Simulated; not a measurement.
# CH8AlN2: results and run times by method

CH8AlN2 (SMILES [CH3][Al]([NH2])[NH3+]) has 12 atoms, and is taken here with a charge of +1 and with spin multiplicity 1. A run at the CCSD(T)/def2-SVP level (100 basis functions) finished in 2.9 s, on 2 threads of an Intel Xeon 6975P-C (Granite Rapids). Every run below took under ten seconds.

Neighbour distances: Al–N 1.75 to 2.00 Å, Al–C 1.92 Å, N–H 1.02 to 1.03 Å, C–H 1.10 Å. Single points, run with an electronic-structure code. Each run used 2 threads of an Intel Xeon 6975P-C (Granite Rapids).

| Method | Basis | Energy (hartree) | Correlation energy (hartree) | HOMO–LUMO gap (eV) | Wall time | Notes |
| --- | --- | --- | --- | --- | --- | --- |
| PBE0 | def2-TZVPD (226 functions) | −394.48149 | – | 6.83 | 3.6 s | also forces |
| MP2 | def2-TZVPP (247 functions) | −393.97946 | −0.68801 | – | 2.6 s | 8 frozen orbitals |
| CCSD(T) | def2-SVP (100 functions) | −393.64645 | −0.61844 | – | 2.9 s | 8 frozen orbitals |

No ratio to PBE0/def2-TZVPD is drawn for MP2/def2-TZVPP or CCSD(T)/def2-SVP, since the runs differ in settings.

Another geometry was used too. Neighbour distances: Al–N 1.76 to 2.07 Å, Al–C 1.96 Å, N–H 1.02 Å, C–H 1.09 to 1.10 Å. Single point, run with an electronic-structure code. Settings: def2-SVP (100 functions); no search from other starts. r²SCAN-D4 took 0.74 s on 2 threads of an Intel Xeon 6975P-C (Granite Rapids). Result: energy −394.38425 hartree, HOMO–LUMO gap 4.61 eV.

The CCSD(T)/def2-SVP run was launched with `dft run input.yaml --threads 2 --pin off --max-ram 4350MiB --events-out events.jsonl --progress --plain --runs-dir runs`.

Times are wall-clock times, each measured once on a host shared with other jobs, which makes it rough. The times of the program are those of a development build of December 2026. Unless noted, its times include a search for a lower state from other starts. Results belong to these settings; their convergence is not shown here.
